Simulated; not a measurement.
# What HF and r²SCAN cost for C2H6AlLiO

C2H6AlLiO has 11 atoms, and is taken here as neutral and with spin multiplicity 1. A run at the r²SCAN-D4/def2-SVP level (99 basis functions) needed 1.8 s, on 2 threads of an Arm Neoverse V1. Every run below took under ten seconds.

Neighbour distances include: Al–O 1.64 Å, Li–Al 2.81 Å, C–O 1.47 Å, C–C 1.50 Å. Single points, computed with an electronic-structure code. Each one ran with 2 threads of an Arm Neoverse V1.

| Method | Basis | Energy (hartree) | Wall time | Notes |
| --- | --- | --- | --- | --- |
| r²SCAN-D4 | def2-SVP (99 functions) | −404.66608 | 1.8 s | no search from other starts |
| HF | STO-3G (35 functions) | −398.50914 | 0.14 s |  |

No ratio is drawn from the two times, since the runs differ in settings.

The r²SCAN-D4/def2-SVP run was launched with `dft run input.yaml --threads 2 --pin off --max-ram 4350MiB --events-out events.jsonl --progress --plain --runs-dir runs`.

Times are wall-clock times, each measured once on a shared host, where other jobs can slow it. The times of the program are those of a development build of December 2026. Unless noted, its times include a search for a lower state from other starts. The results hold for the settings shown, and need not be converged.
